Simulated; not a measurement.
# What PBE and CCSD(T) cost for CH4AlI

CH4AlI has 7 atoms, and is taken here as neutral and with spin multiplicity 1. A run at the CCSD(T)/def2-TZVPP level (179 basis functions) finished in 22 s, on 2 threads of an Intel Xeon 6975P-C (Granite Rapids). Every run below took under a minute.

Neighbour distances include: Al–I 2.75 Å, Al–C 1.80 Å, I–H 1.64 Å, Al–H 1.58 Å. Single points, computed with an electronic-structure code. Settings: def2-TZVPP (179 functions); core potential. Each one ran with 2 threads of an Intel Xeon 6975P-C (Granite Rapids).

| Method | Energy (hartree) | Correlation energy (hartree) | HOMO–LUMO gap (eV) | Wall time | Notes |
| --- | --- | --- | --- | --- | --- |
| PBE-D4 | −580.38381 | – | – | 1.1 s |  |
| r²SCAN-D4 | −580.64802 | – | – | 2.0 s |  |
| B3LYP-D4 | −580.71647 | – | – | 1.5 s |  |
| PBE0-D4 | −580.43286 | – | 3.68 | 1.6 s |  |
| ωB97M-V | −580.51609 | – | – | 4.4 s |  |
| CCSD(T) | −579.48632 | −0.79387 | – | 22 s | 10 frozen orbitals |

On like hardware and at like settings, r²SCAN-D4 took about 1.8 times as long as PBE-D4, ωB97M-V about 3.8 times and CCSD(T) about 19 times.

The CCSD(T) run was launched with `dft run in.yaml --threads 2 --pin off --events-out ev --progress --plain --max-ram 4352MiB`.

Each time is the wall time of a single run on a shared host, where other jobs can slow it. The program was a development build of December 2026, and later builds may differ in speed. Unless noted, its times include a search for a lower state from other starts. The results hold for the settings shown, and need not be converged.
